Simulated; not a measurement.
# LiBSiNH3 at 3 levels of theory: results, times and hardware

LiBSiNH3 has 7 atoms, and is taken here as neutral and with spin multiplicity 1. A run at the CCSD(T)/def2-TZVPP level (165 basis functions) finished in 21 s, on 2 threads of an Arm Neoverse V2. Every run below took under a minute.

Neighbour distances include: Si–N 1.68 Å, Li–Si 2.34 Å, B–N 1.38 Å, Li–N 1.90 Å. Single points, run with an electronic-structure code. Each one ran with 2 threads of an Arm Neoverse V2.
- PBE0 (def2-TZVPD, 161 functions; also forces): 3.3 s; energy −378.23015 hartree, HOMO–LUMO gap 4.71 eV, dipole 4.68 D
- CCSD(T) (def2-TZVPP, 165 functions; 7 frozen orbitals): 21 s; energy −377.83513 hartree, correlation energy −0.51914 hartree

No cost ratio is given, since the runs differ in settings.

Another geometry was used too. Neighbour distances include: Si–N 1.67 Å, Li–Si 2.42 Å, B–N 1.38 Å, Li–N 1.95 Å. Single point, computed with an electronic-structure code. Settings: def2-SVP (70 functions); no search from other starts. r²SCAN-D4 took 1.2 s on 2 threads of an Arm Neoverse V2. Result: energy −378.18664 hartree.

The CCSD(T)/def2-TZVPP run was launched with `dft run input.yaml --threads 2 --pin off --max-ram 4350MiB --events-out events.jsonl --progress --plain --runs-dir runs`.

Each time is the wall time of a single run on a shared host, where other jobs can slow it. The program was a development build of December 2026, and later builds may differ in speed. Unless noted, its times include a search for a lower state from other starts. The results hold for the settings shown, and need not be converged.
